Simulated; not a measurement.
# How long does r²SCAN take for B3OCl?

B3OCl (SMILES [B]=BO[B+]Cl) has 5 atoms, and is taken here with a charge of +1 and with spin multiplicity 2. A run at the r²SCAN-D4/def2-SVP level (74 basis functions) finished in 59 s, on 1 thread of an Intel Xeon at 2.5 GHz (Skylake/Cascade Lake). Every run below took under a minute.

Neighbour distances: B–Cl 1.60 Å, B–O 1.23 to 1.33 Å, B–B 1.42 Å. Single points, computed with an electronic-structure code. Settings: unrestricted. Each run used 1 thread of an Intel Xeon at 2.5 GHz (Skylake/Cascade Lake).
- r²SCAN-D4 (def2-SVP, 74 functions; no search from other starts): 59 s; energy −609.18515 hartree
- HF (STO-3G, 29 functions): 24 s; energy −601.21576 hartree

No cost ratio is given, since the runs differ in settings. ⟨S²⟩ of the unrestricted determinant reaches 1.76, against 0.75 for a pure spin state. A busy host probably lengthened the run of HF/STO-3G.

The r²SCAN-D4/def2-SVP run was launched with `dft run input.yaml --threads 1 --pin off --max-ram 2610MiB --events-out events.jsonl --progress --plain --runs-dir runs`.

Each time is the wall time of a single run on a host shared with other jobs, which makes it rough. The program was a development build of December 2026, and later builds may differ in speed. Unless noted, its times include a search for a lower state from other starts. The results hold for the settings shown, and need not be converged.
